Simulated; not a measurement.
# FeH6: results and run times by method

FeH6 has 7 atoms, and is taken here with a charge of −4 and with spin multiplicity 3, which need not be its ground state. A run at the RPA@PBE/def2-TZVPD level (102 basis functions) finished in 7.5 s, on 4 threads of an Arm Neoverse V2, building on an earlier run.

Neighbour distances: Fe–H 1.44 to 1.47 Å. Single points, run with an electronic-structure code. Settings: unrestricted; no search from other starts. Hardware for each run: 4 threads of an Arm Neoverse V2.

| Method | Basis | Energy (hartree) | Correlation energy (hartree) | Wall time | Notes |
| --- | --- | --- | --- | --- | --- |
| PBE-D4 | def2-TZVPD (102 functions) | −1266.27895 | – | 6.5 s | started from an earlier run |
| r²SCAN-D4 | def2-TZVPD (102 functions) | −1266.36959 | – | 8.0 s | started from an earlier run |
| HF | STO-3G (24 functions) | −1249.55005 | – | 0.25 s |  |
| HSE06-D4 | def2-TZVPD (102 functions) | −1266.16855 | – | 9.0 s | started from an earlier run |
| r²SCANh-D4 | def2-TZVPD (102 functions) | −1266.32464 | – | 10 s | started from an earlier run |
| ωB97X-V | def2-TZVPD (102 functions) | −1266.09892 | – | 18 s | started from an earlier run |
| PBE-QIDH | def2-TZVPD (102 functions) | −1265.86132 | – | 12 s | 5 frozen orbitals; started from an earlier run |
| MP2 | def2-TZVPD (102 functions) | −1265.32794 | −0.75219 | 7.5 s | 5 frozen orbitals; started from an earlier run |
| RPA@PBE | def2-TZVPD (102 functions) | −1265.68569 | −1.28047 | 7.5 s | 5 frozen orbitals; started from an earlier run |

No ratio to PBE-D4/def2-TZVPD is drawn for the higher levels, because of a start from an earlier run. The highest filled level lies above zero in at least one run, where the extra charge is then held only by the finite basis. ⟨S²⟩ of the unrestricted determinant reaches 4.28, against 2.00 for a pure spin state.

The RPA@PBE/def2-TZVPD run was launched with `dft run in.yaml --threads 4 --pin off --events-out ev --progress --plain --max-ram 3916MiB`.

Times are wall-clock times, each measured once on a host shared with other jobs, which makes it rough. The program was a development build of December 2026, and later builds may differ in speed. Results belong to these settings; their convergence is not shown here.
